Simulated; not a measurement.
# How long does HSE06 take for Ag16In16CS32?

The system is a supercell of composition Ag16In16CS32. A run at the HSE06 level (65 atoms, 1×1×1 shifted k mesh) finished in 58 s, on one NVIDIA GB300 GPU and 8 threads of an Arm Neoverse V2. Every run below took under a minute.

Cell: 65 atoms, edges of 11.606, 11.606 and 11.327 Å, angles of 90°, 23.48 Å³ per atom. Single points with forces, populations and analysis of states, computed with an electronic-structure code. Settings: a 1×1×1 shifted k mesh; no spin polarisation; symmetry off. Hardware for each run: one NVIDIA GB300 GPU and 8 threads of an Arm Neoverse V2.

| Method | Basis | Gap (eV) | Largest force (eV/Å) | Wall time |
| --- | --- | --- | --- | --- |
| r²SCAN | PAW, 500 eV | 0.68 | 0.314 | 8.4 s |
| HSE06 | PAW, 420 eV | 1.32 | 0.615 | 58 s |

No ratio is drawn from the two times, since the runs differ in settings.

The HSE06 run was launched with `dft run in.yaml --threads 8 --pin off --max-ram 118750MiB --runs-dir r --events-out ev --progress --plain --backend cuda --devices 0,`.

Times are wall-clock times, each measured once on a shared host, where other jobs can slow it. Other jobs may have used the GPU too. The program was a development build of December 2026, and later builds may differ in speed. Gaps lie between the cell's highest filled and lowest empty level on the k mesh. Results belong to these settings; their convergence is not shown here.
